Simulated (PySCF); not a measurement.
# C4H6F5P at 2 levels of theory: results, times and hardware

C4H6F5P (SMILES CP(C)C(F)(F)C(F)(F)F) has 16 atoms, and is taken here as neutral and with spin multiplicity 1. An NMR calculation at the PBE0/pcSseg-1 level (207 basis functions) took 38 s in PySCF, on 1 thread of an Arm Neoverse V1. Every run below took under a minute.

Neighbour distances: C–P 1.85 to 1.90 Å, C–F 1.32 to 1.35 Å, C–C 1.54 Å, C–H 1.10 Å. NMR calculations, computed with PySCF 2.14.0 (with in-house routines). Settings: pcSseg-1 (207 functions); density fitting. Each one ran with 1 thread of an Arm Neoverse V1.
- KT3: 49 s; mean C shielding 115.3 ppm, mean H shielding 30.08 ppm, HOMO–LUMO gap 5.83 eV
- PBE0 (continuum solvent, chloroform; also field gradients): 38 s; mean C shielding 117.0 ppm, mean H shielding 29.89 ppm, HOMO–LUMO gap 7.96 eV

No ratio is drawn from the two times, since the runs differ in settings.

Times are wall-clock times, each measured once on a shared host, where other jobs can slow it. Results belong to these settings; their convergence is not shown here.
